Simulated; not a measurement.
C3H6O2 at 8 levels of theory: results, times and hardware

C3H6O2 (SMILES C=C(O)OC) has 11 atoms, and is taken here as neutral and with spin multiplicity 1. A run at the CCSD(T)/def2-TZVPP level (239 basis functions) took 1.9 min, on 4 threads of an Arm Neoverse V2. Every run below took under five minutes.

Neighbour distances: C–O 1.34 to 1.41 Å, C–C 1.33 Å, O–H 0.96 Å, C–H 1.08 to 1.09 Å. Single points, computed with an electronic-structure code. Each one ran with 4 threads of an Arm Neoverse V2.

Method     Basis                       Energy (hartree)  Correlation energy (hartree)  HOMO–LUMO gap (eV)  Dipole (D)  Wall time  Notes
PBE-D4     def2-TZVPP (239 functions)  −268.14900        –                             5.48                2.18        1.9 s      also forces
r²SCAN-D4  def2-TZVPP (239 functions)  −268.31439        –                             6.13                2.23        3.5 s      also forces
PBE0-D4    def2-TZVPP (239 functions)  −268.15991        –                             7.60                –           1.9 s
ωB97M-V    def2-TZVPP (239 functions)  −268.35526        –                             11.30               2.23        7.5 s      also forces
ωB97X-V    def2-TZVPP (239 functions)  −268.37181        –                             11.85               –           5.5 s
B2PLYP     def2-TZVPP (239 functions)  −268.25167        –                             –                   –           4.0 s      5 frozen orbitals
MP2        def2-QZVPP (465 functions)  −267.95596        −1.04064                      –                   –           17 s       5 frozen orbitals
CCSD(T)    def2-TZVPP (239 functions)  −267.94180        −1.03904                      –                   –           1.9 min    5 frozen orbitals

At the same numerical settings on the same kind of machine, r²SCAN-D4/def2-TZVPP took about 1.9 times as long as PBE-D4/def2-TZVPP, and ωB97M-V/def2-TZVPP about 4.1 times. No ratio to PBE-D4/def2-TZVPP is drawn for the other higher levels, since the runs differ in settings.

The CCSD(T)/def2-TZVPP run was launched with:
    dft run in.yaml --threads 4 --pin off --events-out ev --progress --plain --max-ram 10444MiB

Times are wall-clock times, each measured once on a shared host, where other jobs can slow it. The times of the program are those of a development build of December 2026. Unless noted, its times include a search for a lower state from other starts. Results belong to these settings; their convergence is not shown here.
